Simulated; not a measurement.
Timings for Ga35GeN36: PBE, HSE06 and more

The system is a supercell of composition Ga35GeN36 with a charge of +1 per cell. A run at the HSE06 level (72 atoms, 1×1×1 shifted k mesh) took 15 s, on one NVIDIA H100 GPU and 4 threads of an AMD EPYC 7R13 (Zen 3), building on an earlier run. Every run below took under a minute.

Cell: 72 atoms, edges of 9.656, 9.656 and 10.487 Å, angles of 90°, 90° and 120°, 11.76 Å³ per atom. Single points with forces, computed with an electronic-structure code. Settings: no spin polarisation. Each run used one NVIDIA H100 GPU and 4 threads of an AMD EPYC 7R13 (Zen 3).

Method  Basis                         k mesh         Gap (eV)  Largest force (eV/Å)  Wall time  Notes
PBE     PAW (an earlier set), 420 eV  2×2×2 shifted  2.66      0.040                 6.6 s      started from an earlier run; also populations and analysis of states
r²SCAN  PAW (an earlier set), 500 eV  2×2×2 shifted  3.06      0.146                 3.2 s
HSE06   PAW (an earlier set), 420 eV  1×1×1 shifted  4.76      0.210                 15 s       started from an earlier run; also populations and analysis of states

No ratio to PBE is drawn for r²SCAN or HSE06, since the runs differ in settings.

Times are wall-clock times, each measured once on a host shared with other jobs, which makes it rough. Other jobs may have used the GPU too. The program was a development build of December 2026, and later builds may differ in speed. Gaps lie between the cell's highest filled and lowest empty level on the k mesh. The 1×1×1 mesh is coarse, and a denser one would cost more. The results hold for the settings shown, and need not be converged.
